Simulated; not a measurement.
CH3NaOSi: results and run times by method

CH3NaOSi has 7 atoms, and is taken here as neutral and with spin multiplicity 1. A run at the CCSD(T)/def2-TZVPP level (178 basis functions) took 73 s, on 2 threads of an Arm Neoverse V1. Every run below took under five minutes.

Neighbour distances include: Na–Si 2.95 Å, Si–O 1.94 Å, Na–C 2.49 Å, C–O 1.36 Å. Single points, run with an electronic-structure code. Settings: def2-TZVPP (178 functions). Each one ran with 2 threads of an Arm Neoverse V1.

Method     Energy (hartree)  Correlation energy (hartree)  HOMO–LUMO gap (eV)  Wall time  Notes
PBE-D4     −566.38936        –                             –                   3.1 s
r²SCAN-D4  −566.65572        –                             –                   6.0 s
B3LYP-D4   −566.83004        –                             –                   3.9 s
PBE0-D4    −566.42679        –                             2.77                3.5 s
ωB97M-V    −566.70928        –                             –                   14 s
CCSD(T)    −565.86765        −0.73702                      –                   73 s       8 frozen orbitals

At the same numerical settings on the same kind of machine, r²SCAN-D4 took about 2.0 times as long as PBE-D4, ωB97M-V about 4.6 times and CCSD(T) about 24 times.

The CCSD(T) run was launched with:
    dft run in.yaml --threads 2 --pin off --events-out ev --progress --plain --max-ram 4352MiB

Times are wall-clock times, each measured once on a shared host, where other jobs can slow it. The program was a development build of December 2026, and later builds may differ in speed. Unless noted, its times include a search for a lower state from other starts. Results belong to these settings; their convergence is not shown here.
